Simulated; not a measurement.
# Cu4Te at 6 levels of theory: results, times and hardware

Cu4Te has 5 atoms, and is taken here as neutral and with spin multiplicity 5, which need not be its ground state. A run at the MP2/def2-TZVP level (230 basis functions) needed 23 s, on 4 threads of an Arm Neoverse V2, building on an earlier run. Every run below took under a minute.

Neighbour distances: Cu–Te 2.55 to 2.69 Å, Cu–Cu 2.29 to 2.63 Å. Single points, run with an electronic-structure code. Settings: unrestricted; no search from other starts. Each one ran with 4 threads of an Arm Neoverse V2.
- PBE-D4 (def2-TZVP, 230 functions; core potential; started from an earlier run): 18 s; energy −6829.22102 hartree
- r²SCAN-D4 (def2-TZVP, 230 functions; core potential; started from an earlier run): 37 s; energy −6830.23836 hartree
- HF (STO-3G, 99 functions): 20 s; energy −13029.39282 hartree
- B3LYP-D4 (def2-TZVP, 230 functions; core potential; started from an earlier run): 27 s; energy −6830.43864 hartree
- PBE0-D4 (def2-TZVP, 230 functions; core potential; started from an earlier run): 30 s; energy −6829.18506 hartree
- MP2 (def2-TZVP, 230 functions; 40 frozen orbitals; core potential; started from an earlier run): 23 s; energy −6824.90098 hartree, correlation energy −2.18898 hartree

No ratio to PBE-D4/def2-TZVP is drawn for the higher levels, because of a start from an earlier run. ⟨S²⟩ of the unrestricted determinant reaches 9.98, against 6.00 for a pure spin state.

The MP2/def2-TZVP run was launched with `dft run in.yaml --threads 4 --pin off --events-out ev --progress --plain --max-ram 4787MiB`.

Times are wall-clock times, each measured once on a shared host, where other jobs can slow it. The times of the program are those of a development build of December 2026. The results hold for the settings shown, and need not be converged.
